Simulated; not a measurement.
# GeSiH5SOF: results and run times by method

GeSiH5SOF (SMILES [OH][GeH]([F])[S][SiH3]) has 10 atoms, and is taken here as neutral and with spin multiplicity 1. A run at the CCSD(T)/def2-TZVPP level (264 basis functions) finished in 5.7 min, on 4 threads of an Arm Neoverse V1.

Neighbour distances include: Ge–S 2.18 Å, Ge–F 1.74 Å, Ge–O 1.76 Å, Si–S 2.15 Å. Single points, run with an electronic-structure code. Hardware for each run: 4 threads of an Arm Neoverse V1.

| Method | Basis | Energy (hartree) | Correlation energy (hartree) | HOMO–LUMO gap (eV) | Dipole (D) | Wall time | Notes |
| --- | --- | --- | --- | --- | --- | --- | --- |
| PBE-D4 | def2-TZVPP (264 functions) | −2942.17279 | – | 5.34 | 1.06 | 3.3 s | also forces |
| r²SCAN-D4 | def2-TZVPP (264 functions) | −2942.84630 | – | 5.98 | 1.09 | 7.0 s | also forces |
| PBE0-D4 | def2-TZVPP (264 functions) | −2942.28909 | – | 7.54 | – | 4.9 s |  |
| ωB97M-V | def2-TZVPP (264 functions) | −2942.77068 | – | 11.55 | 1.05 | 17 s | also forces |
| ωB97X-V | def2-TZVPP (264 functions) | −2942.62849 | – | 12.00 | – | 12 s |  |
| B2PLYP | def2-TZVPP (264 functions) | −2942.26520 | – | – | – | 8.0 s | 21 frozen orbitals |
| MP2 | def2-QZVPP (493 functions) | −2940.72126 | −1.37818 | – | – | 30 s | 21 frozen orbitals |
| CCSD(T) | def2-TZVPP (264 functions) | −2940.39231 | −1.12012 | – | – | 5.7 min | 21 frozen orbitals |

At the same numerical settings on the same kind of machine, r²SCAN-D4/def2-TZVPP took about 2.1 times as long as PBE-D4/def2-TZVPP, and ωB97M-V/def2-TZVPP about 5.1 times. No ratio to PBE-D4/def2-TZVPP is drawn for the other higher levels, since the runs differ in settings.

The CCSD(T)/def2-TZVPP run was launched with `dft run in.yaml --threads 4 --pin off --events-out ev --progress --plain --max-ram 10444MiB`.

Times are wall-clock times, each measured once on a shared host, where other jobs can slow it. The times of the program are those of a development build of December 2026. Unless noted, its times include a search for a lower state from other starts. The results hold for the settings shown, and need not be converged.
